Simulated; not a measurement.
# SiN2H4Cl: results and run times by method

SiN2H4Cl (SMILES N[Si](N)Cl) has 8 atoms, and is taken here as neutral and with spin multiplicity 4, which need not be its ground state. A run at the ωB97M-V/def2-TZVPP level (202 basis functions) finished in 13 s, on 4 threads of an Intel Xeon Platinum 8581C (Emerald Rapids).

Neighbour distances: Si–Cl 2.09 Å, Si–N 1.70 to 1.71 Å, N–H 1.01 Å. Single points, run with an electronic-structure code. Settings: unrestricted. Each run used 4 threads of an Intel Xeon Platinum 8581C (Emerald Rapids).
- RPBE-D3(BJ)-ATM (def2-TZVP, 160 functions; no search from other starts): 4.3 s; energy −861.47764 hartree
- ωB97M-V (def2-TZVPP, 202 functions; also forces): 13 s; energy −861.40491 hartree, dipole 3.35 D

No cost ratio is given, since the runs differ in settings.

The ωB97M-V/def2-TZVPP run was launched with `dft run in.yaml --threads 4 --pin off --events-out ev --progress --plain --max-ram 10444MiB`.

Times are wall-clock times, each measured once on a host shared with other jobs, which makes it rough. The times of the program are those of a development build of December 2026. Unless noted, its times include a search for a lower state from other starts. Results belong to these settings; their convergence is not shown here.
